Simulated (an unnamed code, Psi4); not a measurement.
# SiN2H5OF at 2 levels of theory: results, times and hardware

SiN2H5OF has 10 atoms, and is taken here with a charge of −1 and with spin multiplicity 2. A run at the PBE0/def2-TZVPD level (242 basis functions) finished in 9.3 s in the unnamed code, on 1 thread of an Intel Xeon 6975P-C (Granite Rapids).

Neighbour distances include: Si–F 1.62 Å, Si–O 1.66 Å, Si–N 1.70 to 1.71 Å, O–H 0.97 Å. Single point, run with the unnamed code. Settings: def2-TZVPD (242 functions); unrestricted; no search from other starts. PBE0 took 9.3 s on 1 thread of an Intel Xeon 6975P-C (Granite Rapids). Result: energy −576.96409 hartree.

Another geometry was used too. Neighbour distances include: Si–F 1.64 Å, Si–O 1.66 Å, Si–N 1.69 to 1.70 Å, O–H 0.96 Å. Single point, run with Psi4 1.11. Settings: def2-SVPD (150 functions); unrestricted; density fitting; CAM-B3LYP. Result: energy −576.84757 hartree.

The highest filled level lies above zero in at least one run, where the extra charge is then held only by the finite basis.

The PBE0/def2-TZVPD run was launched with `dft run input.yaml --threads 1 --pin off --max-ram 2610MiB --events-out events.jsonl --progress --plain --runs-dir runs`.

Each time is the wall time of a single run on a shared host, where other jobs can slow it. The unnamed code was a development build of December 2026, and later builds may differ in speed. The results hold for the settings shown, and need not be converged.
